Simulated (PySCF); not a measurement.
# What KT2 and PBE0 cost for C8H11F3

C8H11F3 (SMILES FC(F)(F)C1CC=CCCC1) has 22 atoms, and is taken here as neutral and with spin multiplicity 1. A run at the PBE0/6-31G* level (176 basis functions) needed 34 s in PySCF, on 1 thread of an Arm Neoverse N1. Every run below took under five minutes.

Neighbour distances: C–F 1.34 to 1.35 Å, C–C 1.32 to 1.54 Å, C–H 1.08 to 1.10 Å. Single point, run with PySCF 2.14.0 (with in-house routines). Settings: 6-31G* (176 functions); density fitting. PBE0 took 34 s on 1 thread of an Arm Neoverse N1. Result: energy −610.33831 hartree, HOMO–LUMO gap 7.48 eV, dipole 2.13 D.

The geometry is the same as above. NMR calculation, run with PySCF 2.14.0 (with in-house routines). Settings: 6-31G* (176 functions); density fitting. KT2 took 89 s on 1 thread of an Arm Neoverse N1. Result: mean C shielding 129.1 ppm, mean H shielding 29.40 ppm, HOMO–LUMO gap 5.27 eV.

Each time is the wall time of a single run on a shared host, where other jobs can slow it. Results belong to these settings; their convergence is not shown here.
